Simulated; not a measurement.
What PBE and B2PLYP cost for CoF4

CoF4 (SMILES [F][Co]([F])([F])[F]) has 5 atoms, and is taken here as neutral and with spin multiplicity 4, which need not be its ground state. A geometry optimisation at the B2PLYP/x2c-TZVPPall level (188 basis functions) took 6.2 min, on 4 threads of an Arm Neoverse V1.

Neighbour distances at the start: Co–F 1.71 to 1.74 Å. Geometry optimisations, run with an electronic-structure code. Settings: x2c-TZVPPall (188 functions); unrestricted.

Method  Energy (hartree)  Dipole (D)  Wall time  Hardware                                                Notes
PBE     −1792.66063       0.00        23 s       4 threads, Intel Xeon Platinum 8488C (Sapphire Rapids)
r²SCAN  −1793.06353       0.00        37 s       4 threads, Intel Xeon Platinum 8488C (Sapphire Rapids)
HF      −1790.16428       0.40        6.3 min    4 threads, Intel Xeon Platinum 8488C (Sapphire Rapids)
B3LYP   −1793.24170       0.00        2.3 min    4 threads, Arm Neoverse N1
PBE0    −1792.57793       0.00        3.0 min    4 threads, Arm Neoverse N1
B2PLYP  −1792.79905       –           6.2 min    4 threads, Arm Neoverse V1                              9 frozen orbitals

No ratio to PBE is drawn for the higher levels, because of different hardware or possibly different numbers of steps. ⟨S²⟩ of the unrestricted determinant reaches 4.77, against 3.75 for a pure spin state.

The B2PLYP run was launched with:
    dft run input.yaml --threads 4 --pin off --max-ram 8192MiB --backend cpu --events-out ev --progress --plain --runs-dir out

Times are wall-clock times, each measured once on a host shared with other jobs, which makes it rough. The program was a development build of December 2026, and later builds may differ in speed. Unless noted, its times include a search for a lower state from other starts. Results belong to these settings; their convergence is not shown here.
